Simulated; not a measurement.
What PBE and RPA@PBE cost for W2

W2 has 2 atoms, and is taken here as neutral and with spin multiplicity 3, which need not be its ground state. A run at the RPA@PBE/def2-SVP level (64 basis functions) finished in 29 s, on 1 thread of an AMD EPYC 7R13 (Zen 3). Every run below took under five minutes.

Neighbour distances: W–W 2.15 Å. Single points, computed with an electronic-structure code. Settings: def2-SVP (64 functions); unrestricted; core potential. Hardware for each run: 1 thread of an AMD EPYC 7R13 (Zen 3).

Method   Energy (hartree)  Correlation energy (hartree)  Wall time  Notes
PBE      −134.07467        –                             27 s
r²SCAN   −134.04415        –                             88 s
HF       −132.60061        –                             7.0 s
B3LYP    −134.01862        –                             41 s
PBE0     −133.94352        –                             37 s
ωB97M-V  −133.74888        –                             2.1 min
B2PLYP   −133.56246        –                             54 s       8 frozen orbitals
RPA@PBE  −133.03727        −0.59281                      29 s       8 frozen orbitals

No ratio to PBE is drawn for the higher levels, because of searches for a lower state. ⟨S²⟩ of the unrestricted determinant reaches 4.52, against 2.00 for a pure spin state.

The RPA@PBE run was launched with:
    dft run in.yaml --threads 1 --pin off --events-out ev --progress --plain --max-ram 4096MiB --backend cpu

Each time is the wall time of a single run on a shared host, where other jobs can slow it. The times of the program are those of a development build of December 2026. Unless noted, its times include a search for a lower state from other starts. Results belong to these settings; their convergence is not shown here.
